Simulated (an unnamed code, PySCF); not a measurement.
# C5H5F3O at 4 levels of theory: results, times and hardware

C5H5F3O (SMILES C=CC(=O)CC(F)(F)F) has 14 atoms, and is taken here as neutral and with spin multiplicity 1. A run at the CCSD(T)/def2-SVP level (151 basis functions) finished in 69 s in the unnamed code, on 4 threads of an Arm Neoverse V1.

Neighbour distances: C–F 1.33 to 1.34 Å, C–O 1.21 Å, C–C 1.34 to 1.52 Å, C–H 1.09 to 1.10 Å. Single points, run with the unnamed code. Each one ran with 4 threads of an Arm Neoverse V1.

| Method | Basis | Energy (hartree) | Correlation energy (hartree) | Wall time | Notes |
| --- | --- | --- | --- | --- | --- |
| MP2 | def2-TZVPP (349 functions) | −567.42564 | −1.76440 | 13 s | 9 frozen orbitals |
| CCSD(T) | def2-SVP (151 functions) | −566.45497 | −1.47285 | 69 s | 9 frozen orbitals |

No ratio is drawn from the two times, since the runs differ in settings.

Another geometry was used too. Neighbour distances: C–F 1.34 Å, C–O 1.20 Å, C–C 1.33 to 1.54 Å, C–H 1.08 to 1.09 Å. TDDFT calculation with polarisability, computed with PySCF 2.14.0 (with in-house routines). Settings: def2-SVPD (232 functions); density fitting; PBE0 (6 singlets and 2 triplets). Result: lowest singlet excitation 3.69 eV, HOMO–LUMO gap 5.69 eV.

Neighbour distances: C–F 1.34 Å, C–O 1.20 Å, C–C 1.33 to 1.54 Å, C–H 1.08 to 1.09 Å. Single point, computed with the unnamed code. Settings: def2-SVP (151 functions); no search from other starts. r²SCAN-D4 took 2.0 s on 4 threads of an Arm Neoverse V1. Result: energy −567.57771 hartree.

The CCSD(T)/def2-SVP run was launched with `dft run input.yaml --threads 4 --pin off --max-ram 7830MiB --events-out events.jsonl --progress --plain --runs-dir runs`.

Each time is the wall time of a single run on a shared host, where other jobs can slow it. The unnamed code was a development build of December 2026, and later builds may differ in speed. Unless noted, its times include a search for a lower state from other starts. The results hold for the settings shown, and need not be converged.
